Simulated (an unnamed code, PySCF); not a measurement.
# The cost of calculations on C3H5FO

C3H5FO (SMILES O=CCCF) has 10 atoms, and is taken here as neutral and with spin multiplicity 1. A run at the MP2/def2-TZVPP level (225 basis functions) took 5.7 s in the unnamed code, on 2 threads of an Intel Xeon.

Neighbour distances: C–F 1.38 Å, C–O 1.21 Å, C–C 1.51 to 1.52 Å, C–H 1.10 to 1.12 Å. Single points, computed with the unnamed code. Each run used 2 threads of an Intel Xeon.

| Method | Basis | Energy (hartree) | Correlation energy (hartree) | Wall time | Notes |
| --- | --- | --- | --- | --- | --- |
| MP2 | def2-TZVPP (225 functions) | −291.89731 | −0.97435 | 5.7 s | 5 frozen orbitals |
| CCSD(T) | def2-SVP (95 functions) | −291.40810 | −0.83263 | 7.2 s | 5 frozen orbitals |

No cost ratio is given, since the runs differ in settings.

Another geometry was used too. Neighbour distances: C–F 1.37 Å, C–O 1.20 Å, C–C 1.51 Å, C–H 1.10 to 1.12 Å. NMR calculation, run with PySCF 2.14.0 (with in-house routines). Settings: pcSseg-2 (250 functions); density fitting; PBE0. Result: mean C shielding 70.2 ppm, mean H shielding 26.37 ppm, HOMO–LUMO gap 6.55 eV.

Another geometry was used too. Neighbour distances: C–F 1.37 Å, C–O 1.20 Å, C–C 1.51 to 1.52 Å, C–H 1.09 to 1.11 Å. Single point, run with the unnamed code. Settings: def2-SVP (95 functions); no search from other starts. r²SCAN-D4 took 2.3 s on 2 threads of an Intel Xeon. Result: energy −291.99593 hartree.

The MP2/def2-TZVPP run was launched with `dft run input.yaml --threads 2 --pin off --max-ram 4350MiB --events-out events.jsonl --progress --plain --runs-dir runs`.

Each time is the wall time of a single run on a shared host, where other jobs can slow it. The times of the unnamed code are those of a development build of December 2026. Unless noted, its times include a search for a lower state from other starts. Results belong to these settings; their convergence is not shown here.
